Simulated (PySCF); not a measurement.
# C6H15NSi: results and run times by method

C6H15NSi (SMILES CCCC1CN[SiH2]C1) has 23 atoms, and is taken here as neutral and with spin multiplicity 1. An NMR calculation at the PBE0/pcSseg-1 level (218 basis functions) finished in 92 s in PySCF, on 1 thread of an AMD EPYC. Every run below took under five minutes.

Neighbour distances include: Si–N 1.73 Å, Si–C 1.89 Å, C–N 1.45 Å, C–C 1.52 to 1.54 Å. NMR calculations, computed with PySCF 2.14.0 (with in-house routines). Settings: pcSseg-1 (218 functions); density fitting. Each one ran with 1 thread of an AMD EPYC.
- PBE: 2.6 min; mean C shielding 145.0 ppm, mean H shielding 29.35 ppm, HOMO–LUMO gap 5.16 eV
- PBE0 (also field gradients): 92 s; mean C shielding 151.4 ppm, mean H shielding 29.53 ppm, HOMO–LUMO gap 7.38 eV

No ratio is drawn from the two times, since the runs differ in settings.

Each time is the wall time of a single run on a host shared with other jobs, which makes it rough. Results belong to these settings; their convergence is not shown here.
